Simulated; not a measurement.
# C6H6FN at 3 levels of theory: results, times and hardware

C6H6FN (SMILES N#CC1C=CC(F)C1) has 14 atoms, and is taken here as neutral and with spin multiplicity 1. A run at the CCSD(T)/def2-SVP level (142 basis functions) took 31 s, on 4 threads of an Arm Neoverse V1.

Neighbour distances: C–F 1.39 Å, C–N 1.17 Å, C–C 1.34 to 1.56 Å, C–H 1.10 to 1.12 Å. Single points, computed with an electronic-structure code. Hardware for each run: 4 threads of an Arm Neoverse V1.
- MP2 (def2-TZVPP, 332 functions; 8 frozen orbitals): 11 s; energy −386.09593 hartree, correlation energy −1.39314 hartree
- CCSD(T) (def2-SVP, 142 functions; 8 frozen orbitals): 31 s; energy −385.48050 hartree, correlation energy −1.22144 hartree

No ratio is drawn from the two times, since the runs differ in settings.

Another geometry was used too. Neighbour distances: C–F 1.39 Å, C–N 1.14 Å, C–C 1.32 to 1.55 Å, C–H 1.07 to 1.10 Å. Single point, computed with an electronic-structure code. Settings: def2-SVP (142 functions); no search from other starts. r²SCAN-D4 took 2.0 s on 4 threads of an Arm Neoverse V1. Result: energy −386.29468 hartree.

The CCSD(T)/def2-SVP run was launched with `dft run input.yaml --threads 4 --pin off --max-ram 7830MiB --events-out events.jsonl --progress --plain --runs-dir runs`.

Times are wall-clock times, each measured once on a host shared with other jobs, which makes it rough. The times of the program are those of a development build of December 2026. Unless noted, its times include a search for a lower state from other starts. The results hold for the settings shown, and need not be converged.
